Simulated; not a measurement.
# C6H10N2 at 3 levels of theory: results, times and hardware

C6H10N2 (SMILES NC1=CCC=CC1N) has 18 atoms, and is taken here as neutral and with spin multiplicity 1. A run at the CCSD(T)/def2-SVP level (162 basis functions) needed 2.2 min, on 2 threads of an Arm Neoverse V2. Every run below took under five minutes.

Neighbour distances: C–N 1.39 to 1.48 Å, C–C 1.34 to 1.52 Å, N–H 1.01 to 1.02 Å, C–H 1.10 to 1.11 Å. Single points, computed with an electronic-structure code. Hardware for each run: 2 threads of an Arm Neoverse V2.
- MP2 (def2-TZVPP, 388 functions; 8 frozen orbitals): 29 s; energy −343.42057 hartree, correlation energy −1.39746 hartree
- CCSD(T) (def2-SVP, 162 functions; 8 frozen orbitals): 2.2 min; energy −342.89711 hartree, correlation energy −1.25435 hartree

No cost ratio is given, since the runs differ in settings.

Another geometry was used too. Neighbour distances: C–N 1.39 to 1.47 Å, C–C 1.32 to 1.51 Å, N–H 1.01 to 1.02 Å, C–H 1.08 to 1.10 Å. Single point, run with an electronic-structure code. Settings: def2-SVP (162 functions); no search from other starts. r²SCAN-D4 took 5.1 s on 2 threads of an Arm Neoverse V2. Result: energy −343.66918 hartree, HOMO–LUMO gap 4.52 eV.

The CCSD(T)/def2-SVP run was launched with `dft run input.yaml --threads 2 --pin off --max-ram 5220MiB --events-out events.jsonl --progress --plain --runs-dir runs`.

Each time is the wall time of a single run on a host shared with other jobs, which makes it rough. The times of the program are those of a development build of December 2026. Unless noted, its times include a search for a lower state from other starts. Results belong to these settings; their convergence is not shown here.
